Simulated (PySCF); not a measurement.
# C4H8BCl: results and run times by method

C4H8BCl (SMILES BCC(Cl)C=C) has 14 atoms, and is taken here as neutral and with spin multiplicity 1. An NMR calculation at the B3LYP/pcSseg-1 level (149 basis functions) needed 13 s in PySCF, on 1 thread of an Arm Neoverse V2. Every run below took under a minute.

Neighbour distances include: C–Cl 1.82 Å, C–C 1.33 to 1.52 Å, B–C 1.56 Å, C–H 1.09 to 1.11 Å. NMR calculations, run with PySCF 2.14.0 (with in-house routines). Settings: pcSseg-1 (149 functions); density fitting. Each one ran with 1 thread of an Arm Neoverse V2.

| Method | Mean C shielding (ppm) | Mean H shielding (ppm) | HOMO–LUMO gap (eV) | Wall time |
| --- | --- | --- | --- | --- |
| KT3 | 91.0 | 26.39 | 4.19 | 19 s |
| PBE | 81.6 | 26.01 | 4.05 | 19 s |
| B3LYP | 80.7 | 26.38 | 5.80 | 13 s |
| LC-ωPBE | 90.8 | 26.23 | 11.41 | 22 s |
| PBE0 | 86.8 | 26.16 | 6.29 | 13 s |

With matching settings and hardware, PBE0 took about 0.69 times as long as PBE. A ratio under one can come from fewer iterations or a quieter host.

Each time is the wall time of a single run on a host shared with other jobs, which makes it rough. The results hold for the settings shown, and need not be converged.
